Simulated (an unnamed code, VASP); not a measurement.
# The cost of calculations on ZnSiP2

The system is a crystal of composition ZnSiP2. A run at the G₀W₀@PBE level (4 atoms, 4×4×2 k mesh) took 3.5 min in the unnamed code, on 2 threads of an Intel Xeon Platinum 8175M (Skylake).

Cell: 4 atoms, space group P-4m2, edges of 3.722, 3.722 and 5.448 Å, angles of 90°, 18.87 Å³ per atom. Single points, run with the unnamed code. Settings: no spin polarisation.

| Method | Basis | k mesh | Gap (eV) | Pressure (GPa) | Largest force (eV/Å) | Wall time | Hardware | Notes |
| --- | --- | --- | --- | --- | --- | --- | --- | --- |
| PBE | PAW, 420 eV | 8×8×6 | 0.77 | 2.0 | 0.016 | 6.1 s | 2 threads, Arm Neoverse V1 | also forces, stress and bands on a path |
| r²SCAN | PAW, 500 eV | 6×6×4 | 1.00 | 0.0 | 0.000 | 5.9 s | 2 threads, Arm Neoverse V1 | also forces and stress |
| HSE06 | PAW, 420 eV | 4×4×4 | 1.48 | 0.9 | 0.255 | 31 s | 4 threads, Arm Neoverse V2 | also forces, stress, bands on a path and fields on a grid |
| G₀W₀@HSE06 | PAW, 420 eV | 4×4×2 | 1.69 | – | – | 2.4 min | 2 threads, Intel Xeon Platinum 8175M (Skylake) | 283 empty bands; screening to 140 eV; contour deformation |
| G₀W₀@LDA | PAW, 420 eV | 4×4×2 | 1.31 | – | – | 59 s | 2 threads, Intel Xeon Platinum 8175M (Skylake) | 283 empty bands; screening to 140 eV; contour deformation |
| G₀W₀@PBE | PAW, 420 eV | 4×4×2 | 1.40 | – | – | 3.5 min | 2 threads, Intel Xeon Platinum 8175M (Skylake) | 521 empty bands; screening to 210 eV; contour deformation |

No ratio to PBE is drawn for the higher levels, since the runs differ in hardware or settings. The 1.69 eV of G₀W₀@HSE06 is a quasiparticle gap; its starting point has 1.48 eV.

The cell is the same as above. Single points, run with VASP 6.6.1. Settings: no spin polarisation. Each one ran with 1 MPI rank on an Intel Xeon Platinum 8488C (Sapphire Rapids).

| Method | Basis | k mesh | Gap (eV) | Pressure (GPa) | Largest force (eV/Å) | Notes |
| --- | --- | --- | --- | --- | --- | --- |
| PBE | PAW (P, Si, Zn), 520 eV | 6×6×4 | 0.79 | 2.0 | 0.025 | also forces and stress |
| HSE06 | PAW (P, Si, Zn), 520 eV | 4×4×2 | 1.48 | 0.6 | 0.304 | also forces, stress and fields on a grid |
| G₀W₀@LDA | PAW (P_GW, Si_GW, Zn_GW), 500 eV | 4×4×2 | 1.33 | – | – | 296 bands; screening to 140 eV; PRECFOCK = Fast |

The 1.33 eV of G₀W₀@LDA is a quasiparticle gap; its starting point has 0.71 eV.

Starting cell: 4 atoms, space group P-4m2, edges of 3.715, 3.715 and 5.412 Å, angles of 90°, 18.67 Å³ per atom. Relaxation of cell and atoms, computed with the unnamed code. Settings: plane waves to 500 eV with PAW; a 6×6×4 k mesh; no spin polarisation. r²SCAN+rVV10 took 63 s on 2 threads of an Intel Xeon at 2.5 GHz (Skylake/Cascade Lake). Result: relaxed volume 18.72 Å³/atom, gap 0.97 eV.

The G₀W₀@PBE run was launched with `dft run input.yaml --threads 2 --pin off --max-ram 3686MiB --backend cpu --events-out ev --progress --plain --runs-dir out`.

Times are wall-clock times, each measured once on a shared host, where other jobs can slow it. The times of the unnamed code are those of a development build of December 2026. Gaps are read on the k mesh, which can miss the band edges. Results belong to these settings; their convergence is not shown here.
